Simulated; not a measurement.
How long does CCSD(T) take for Si2Cl?

Si2Cl has 3 atoms, and is taken here as neutral and with spin multiplicity 4, which need not be its ground state. A run at the CCSD(T)/def2-QZVPP level (210 basis functions) needed 29 s, on 4 threads of an Intel Xeon 6975P-C (Granite Rapids).

Neighbour distances: Si–Cl 2.08 Å, Si–Si 2.32 Å. Single points, run with an electronic-structure code.

Method    Basis                       Energy (hartree)  Correlation energy (hartree)  Dipole (D)  Wall time  Hardware                                            Notes
PBE       cc-pVDZ (54 functions)      −1038.63541       –                             –           1.6 s      1 thread, Intel Xeon 6975P-C (Granite Rapids)       unrestricted
revPBE    cc-pVDZ (54 functions)      −1038.91641       –                             –           1.5 s      1 thread, Intel Xeon 6975P-C (Granite Rapids)       unrestricted
r²SCAN    cc-pVDZ (54 functions)      −1039.02941       –                             0.80        3.9 s      1 thread, Intel Xeon 6975P-C (Granite Rapids)       unrestricted; also forces
HF        cc-pVDZ (54 functions)      −1037.31394       –                             –           0.88 s     1 thread, Intel Xeon 6975P-C (Granite Rapids)       unrestricted
B3LYP     cc-pVDZ (54 functions)      −1039.15927       –                             –           1.4 s      1 thread, Intel Xeon 6975P-C (Granite Rapids)       unrestricted
PBE0      cc-pVDZ (54 functions)      −1038.72082       –                             0.89        1.6 s      1 thread, Intel Xeon 6975P-C (Granite Rapids)       unrestricted; also forces
r²SCAN0   cc-pVDZ (54 functions)      −1039.01742       –                             –           2.9 s      1 thread, Intel Xeon 6975P-C (Granite Rapids)       unrestricted
B2PLYP    cc-pVDZ (54 functions)      −1038.71321       –                             –           1.9 s      1 thread, Intel Xeon 6975P-C (Granite Rapids)       15 frozen orbitals; unrestricted
MP2       def2-SVP (54 functions)     −1037.23231       −0.26018                      –           2.0 s      1 thread, Intel Xeon 6975P-C (Granite Rapids)       15 frozen orbitals; unrestricted; also forces
RPA@PBE   cc-pVDZ (54 functions)      −1037.76310       −0.47609                      –           2.2 s      1 thread, Intel Xeon 6975P-C (Granite Rapids)       15 frozen orbitals; unrestricted
CCSD(T)   def2-TZVPP (126 functions)  −1037.74726       −0.41269                      –           23 s       1 × NVIDIA H100 + 2 threads, AMD EPYC 7R13 (Zen 3)  15 frozen orbitals; unrestricted
CCSD(T)   def2-QZVPP (210 functions)  −1037.80772       −0.44381                      –           29 s       4 threads, Intel Xeon 6975P-C (Granite Rapids)      15 frozen orbitals; unrestricted
CCSDT(Q)  cc-pVDZ (54 functions)      −1037.63151       −0.31756                      –           32 s       1 thread, Intel Xeon 6975P-C (Granite Rapids)       15 frozen orbitals; unrestricted
CCSDTQ    STO-3G (27 functions)       −1027.77558       −0.07204                      –           48 s       1 thread, Intel Xeon 6975P-C (Granite Rapids)       15 frozen orbitals; restricted open-shell; scalar-relativistic
full CI   STO-3G (27 functions)       −1025.76578       –                             –           1.7 s      1 thread, Intel Xeon 6975P-C (Granite Rapids)       15 frozen orbitals; restricted open-shell; also forces

No ratio to PBE/cc-pVDZ is drawn for the higher levels, because of different hardware or settings or searches for a lower state. The T1 diagnostic reaches 0.059, so coupled cluster is less dependable here than usual.

The CCSD(T)/def2-QZVPP run was launched with:
    dft run in.yaml --threads 4 --pin off --events-out ev --progress --plain --max-ram 9574MiB

Times are wall-clock times, each measured once on a shared host, where other jobs can slow it. Other jobs may have used the GPU too. The program was a development build of December 2026, and later builds may differ in speed. Unless noted, its times include a search for a lower state from other starts. Results belong to these settings; their convergence is not shown here.
